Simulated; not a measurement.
# C4H4BFO at 2 levels of theory: results, times and hardware

C4H4BFO (SMILES OC1=CC=C(F)B1) has 11 atoms, and is taken here as neutral and with spin multiplicity 1. A run at the r²SCAN-D4/def2-SVP level (118 basis functions) finished in 5.4 s, on 2 threads of an AMD EPYC (Zen 3). Every run below took under ten seconds.

Neighbour distances include: C–F 1.36 Å, C–O 1.35 Å, C–C 1.34 to 1.48 Å, B–C 1.56 to 1.60 Å. Single points, run with an electronic-structure code. Hardware for each run: 2 threads of an AMD EPYC (Zen 3).

| Method | Basis | Energy (hartree) | HOMO–LUMO gap (eV) | Wall time | Notes |
| --- | --- | --- | --- | --- | --- |
| r²SCAN-D4 | def2-SVP (118 functions) | −354.21087 | 1.06 | 5.4 s | no search from other starts |
| HF | STO-3G (39 functions) | −348.11396 | – | 0.61 s |  |

No ratio is drawn from the two times, since the runs differ in settings.

The r²SCAN-D4/def2-SVP run was launched with `dft run input.yaml --threads 2 --pin off --max-ram 5220MiB --events-out events.jsonl --progress --plain --runs-dir runs`.

Times are wall-clock times, each measured once on a shared host, where other jobs can slow it. The program was a development build of December 2026, and later builds may differ in speed. Unless noted, its times include a search for a lower state from other starts. Results belong to these settings; their convergence is not shown here.
